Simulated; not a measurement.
# The cost of calculations on Mn2O4

Mn2O4 has 6 atoms, and is taken here with a charge of −1 and with spin multiplicity 2. A run at the RPA@PBE/def2-TZVPD level (256 basis functions) finished in 14 s, on 4 threads of an Arm Neoverse V2, building on an earlier run. Every run below took under a minute.

Neighbour distances: Mn–Mn 2.61 Å, Mn–O 1.64 to 2.01 Å, O–O 1.47 Å. Single points, run with an electronic-structure code. Settings: def2-TZVPD (256 functions); unrestricted; no search from other starts; started from an earlier run. Each run used 4 threads of an Arm Neoverse V2.

| Method | Energy (hartree) | Correlation energy (hartree) | Wall time | Notes |
| --- | --- | --- | --- | --- |
| LDA | −2596.34866 | – | 3.1 s |  |
| PBE-D4 | −2602.39177 | – | 6.5 s | also forces |
| r²SCAN-D4 | −2602.94928 | – | 14 s |  |
| PBE0-D4 | −2602.33030 | – | 14 s |  |
| r²SCAN0-D4 | −2602.77550 | – | 22 s |  |
| ωB97M-V | −2602.84460 | – | 43 s |  |
| MP2 | −2600.84775 | −1.70905 | 17 s | 14 frozen orbitals |
| RPA@PBE | −2601.67729 | −2.95494 | 14 s | 14 frozen orbitals |

No ratio to PBE-D4 is drawn for the higher levels, since the runs differ in settings. ⟨S²⟩ of the unrestricted determinant reaches 6.09, against 0.75 for a pure spin state.

The RPA@PBE run was launched with `dft run in.yaml --threads 4 --pin off --events-out ev --progress --plain --max-ram 4787MiB`.

Times are wall-clock times, each measured once on a shared host, where other jobs can slow it. The times of the program are those of a development build of December 2026. Results belong to these settings; their convergence is not shown here.
